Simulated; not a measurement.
# What r²SCAN and CCSD(T) cost for C2H10OSi3

C2H10OSi3 (SMILES C[SiH2][SiH]([SiH3])C=O) has 16 atoms, and is taken here as neutral and with spin multiplicity 1. A run at the CCSD(T)/def2-SVP level (146 basis functions) finished in 31 s, on 2 threads of an Arm Neoverse V2. Every run below took under a minute.

Neighbour distances include: Si–Si 2.35 Å, Si–C 1.88 to 1.95 Å, C–O 1.21 Å, Si–H 1.49 to 1.50 Å. Single points, run with an electronic-structure code. Hardware for each run: 2 threads of an Arm Neoverse V2.

| Method | Basis | Energy (hartree) | Correlation energy (hartree) | Wall time | Notes |
| --- | --- | --- | --- | --- | --- |
| MP2 | def2-TZVPP (359 functions) | −1024.23386 | −0.94083 | 15 s | 18 frozen orbitals |
| CCSD(T) | def2-SVP (146 functions) | −1023.67429 | −0.86813 | 31 s | 18 frozen orbitals |

No ratio is drawn from the two times, since the runs differ in settings.

Another geometry was used too. Neighbour distances include: Si–Si 2.33 Å, Si–C 1.90 to 1.91 Å, C–O 1.21 Å, Si–H 1.46 to 1.48 Å. Single point, run with an electronic-structure code. Settings: def2-SVP (146 functions); no search from other starts. r²SCAN-D4 took 3.0 s on 2 threads of an Arm Neoverse V2. Result: energy −1025.34681 hartree, HOMO–LUMO gap 3.21 eV.

The CCSD(T)/def2-SVP run was launched with `dft run input.yaml --threads 2 --pin off --max-ram 5220MiB --events-out events.jsonl --progress --plain --runs-dir runs`.

Each time is the wall time of a single run on a shared host, where other jobs can slow it. The times of the program are those of a development build of December 2026. Unless noted, its times include a search for a lower state from other starts. The results hold for the settings shown, and need not be converged.
